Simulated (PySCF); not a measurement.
# How long does B3LYP take for C8H9Cl?

C8H9Cl (SMILES CC12C=CC(C=C1Cl)C2) has 18 atoms, and is taken here as neutral and with spin multiplicity 1. A TDDFT calculation at the B3LYP/def2-SVPD level (259 basis functions) took 2.1 min in PySCF, on 1 thread of an Intel Xeon at 2.5 GHz. Every run below took under five minutes.

Neighbour distances: C–Cl 1.71 Å, C–C 1.34 to 1.55 Å, C–H 1.09 to 1.10 Å. TDDFT calculation with polarisability, run with PySCF 2.14.0 (with in-house routines). Settings: def2-SVPD (259 functions); density fitting; continuum solvent, tetrahydrofuran. B3LYP (6 singlets) took 2.1 min on 1 thread of an Intel Xeon at 2.5 GHz. Result: lowest singlet excitation 4.68 eV, HOMO–LUMO gap 5.47 eV.

The geometry is the same as above. NMR calculation, run with PySCF 2.14.0 (with in-house routines). Settings: pcSseg-1 (205 functions); density fitting; continuum solvent, tetrahydrofuran. PBE0 took 93 s on 1 thread of an Intel Xeon at 2.5 GHz. Result: mean C shielding 79.0 ppm, mean H shielding 27.60 ppm, HOMO–LUMO gap 5.94 eV.

Times are wall-clock times, each measured once on a shared host, where other jobs can slow it. Results belong to these settings; their convergence is not shown here.
